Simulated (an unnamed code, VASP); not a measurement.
# What r²SCAN cost for Sn2GeTe3

The system is a crystal of composition Sn2GeTe3. A relaxation of cell and atoms at the r²SCAN+rVV10 level (6 atoms, 6×6×2 k mesh) finished in 3.3 min in the unnamed code, on 2 threads of an AMD EPYC 7R43 (Zen 3).

Starting cell: 6 atoms, space group P-4m2, edges of 4.129, 4.129 and 9.795 Å, angles of 90°, 27.83 Å³ per atom. Relaxation of cell and atoms, computed with the unnamed code. Settings: plane waves to 500 eV with PAW; a 6×6×2 k mesh; no spin polarisation. r²SCAN+rVV10 took 3.3 min on 2 threads of an AMD EPYC 7R43 (Zen 3). Result: relaxed volume 28.73 Å³/atom, no gap.

The cell is the same as at the start above. Single point with forces and stress, run with VASP 6.6.1. Settings: plane waves to 500 eV with PAW (Ge_d, Sn_d, Te); a 6×6×2 k mesh; no spin polarisation; PBEsol with 1 MPI rank on an AMD EPYC (Zen 5). Result: no gap, pressure 0.0 GPa, largest force 0.008 eV/Å.

The r²SCAN+rVV10 run was launched with `dft run input.yaml --threads 2 --pin off --max-ram 2211MiB --backend cpu --events-out ev --progress --plain --runs-dir out`.

Each time is the wall time of a single run on a shared host, where other jobs can slow it. The times of the unnamed code are those of a development build of December 2026. Results belong to these settings; their convergence is not shown here.
